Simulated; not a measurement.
# The cost of calculations on PbTeS4

The system is a crystal of composition PbTeS4. A run at the r²SCAN level (6 atoms, 12×12×4 k mesh) finished in 60 s, on 1 thread of an AMD EPYC 7R43 (Zen 3). Every run below took under five minutes.

Cell: 6 atoms, space group P-3m1, edges of 3.847, 3.847 and 13.367 Å, angles of 90°, 90° and 120°, 28.56 Å³ per atom. Single points with forces and stress, run with an electronic-structure code. Settings: a 12×12×4 k mesh; no spin polarisation. Each run used 1 thread of an AMD EPYC 7R43 (Zen 3).

| Method | Basis | Gap (eV) | Pressure (GPa) | Largest force (eV/Å) | Wall time | Notes |
| --- | --- | --- | --- | --- | --- | --- |
| PBE | PAW, 420 eV | 0.20 | 0.0 | 0.008 | 2.8 min | also bands on a path, DOS, Bader charges and populations |
| r²SCAN | PAW, 500 eV | 0.24 | −1.4 | 0.214 | 60 s |  |

No ratio is drawn from the two times, since the runs differ in settings.

The r²SCAN run was launched with `dft run input.yaml --threads 1 --pin off --max-ram 2560MiB --backend cpu --events-out ev --progress --plain --runs-dir out`.

Times are wall-clock times, each measured once on a shared host, where other jobs can slow it. The times of the program are those of a development build of December 2026. Gaps are read on the k mesh, which can miss the band edges. The results hold for the settings shown, and need not be converged.
